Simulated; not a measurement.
# Timings for C2H5FN2O: LDA, CCSD(T) and more

C2H5FN2O (SMILES N=C(F)NCO) has 11 atoms, and is taken here as neutral and with spin multiplicity 1. A run at the CCSD(T)/def2-TZVPP level (256 basis functions) took 4.7 min, on 4 threads of an Arm Neoverse V2. Every run below took under five minutes.

Neighbour distances include: C–F 1.34 Å, C–O 1.39 Å, C–N 1.26 to 1.45 Å, O–H 0.97 Å. Single points, run with an electronic-structure code. Hardware for each run: 4 threads of an Arm Neoverse V2.

| Method | Basis | Energy (hartree) | Correlation energy (hartree) | HOMO–LUMO gap (eV) | Dipole (D) | Wall time | Notes |
| --- | --- | --- | --- | --- | --- | --- | --- |
| LDA | def2-TZVPP (256 functions) | −361.18464 | – | 5.85 | – | 1.4 s |  |
| revPBE-D4 | def2-TZVPP (256 functions) | −363.86191 | – | 5.93 | – | 2.4 s |  |
| B97M-V | def2-TZVPP (256 functions) | −363.87096 | – | 6.64 | – | 10 s |  |
| r²SCAN-D4 | def2-TZVPP (256 functions) | −363.76916 | – | 6.50 | 1.44 | 5.5 s | also forces |
| BHLYP-D4 | def2-TZVPP (256 functions) | −363.76730 | – | 10.49 | – | 3.2 s |  |
| HSE06-D4 | def2-TZVPP (256 functions) | −363.54641 | – | 7.54 | – | 3.4 s |  |
| PBE0-D4 | def2-TZVPP (256 functions) | −363.56393 | – | 8.32 | – | 3.0 s |  |
| PBE-QIDH | def2-TZVPP (256 functions) | −363.50507 | – | – | – | 7.0 s | 6 frozen orbitals |
| MP2 | def2-SVPD (166 functions) | −362.60554 | −1.01510 | – | – | 2.0 s | 6 frozen orbitals |
| RPA@PBE | def2-TZVPP (256 functions) | −363.81729 | −1.88795 | – | – | 7.0 s | 6 frozen orbitals |
| CCSD(T) | def2-TZVPP (256 functions) | −363.29116 | −1.29158 | – | – | 4.7 min | 6 frozen orbitals |

On like hardware and at like settings, PBE-QIDH/def2-TZVPP took about 5.2 times as long as LDA/def2-TZVPP, RPA@PBE/def2-TZVPP about 5.2 times and CCSD(T)/def2-TZVPP about 210 times. No ratio to LDA/def2-TZVPP is drawn for r²SCAN-D4/def2-TZVPP or MP2/def2-SVPD, since the runs differ in settings.

The CCSD(T)/def2-TZVPP run was launched with `dft run in.yaml --threads 4 --pin off --events-out ev --progress --plain --max-ram 10444MiB`.

Each time is the wall time of a single run on a shared host, where other jobs can slow it. The times of the program are those of a development build of December 2026. Unless noted, its times include a search for a lower state from other starts. The results hold for the settings shown, and need not be converged.
